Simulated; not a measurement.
# How long does B3LYP take for C2H4OS?

C2H4OS (SMILES C=C(O)S) has 8 atoms, and is taken here as neutral and with spin multiplicity 3, which need not be its ground state. A run at the B3LYP/6-31G* level (72 basis functions) took 7.8 s, on 1 thread of an Intel Xeon Platinum 8488C (Sapphire Rapids).

Neighbour distances include: C–S 1.77 Å, C–O 1.36 Å, C–C 1.33 Å, S–H 1.35 Å. Single points, run with an electronic-structure code. Settings: unrestricted. Each run used 1 thread of an Intel Xeon Platinum 8488C (Sapphire Rapids).
- HF (3-21G, 48 functions): 0.76 s; energy −547.45863 hartree
- B3LYP (6-31G*, 72 functions): 7.8 s; energy −551.83777 hartree

No cost ratio is given, since the runs differ in settings.

The B3LYP/6-31G* run was launched with `dft run run.yaml --threads 1 --pin off --max-ram 2610MiB --events-out events.jsonl --progress --plain --runs-dir runs`.

Each time is the wall time of a single run on a host shared with other jobs, which makes it rough. The times of the program are those of a development build of December 2026. Unless noted, its times include a search for a lower state from other starts. The results hold for the settings shown, and need not be converged.
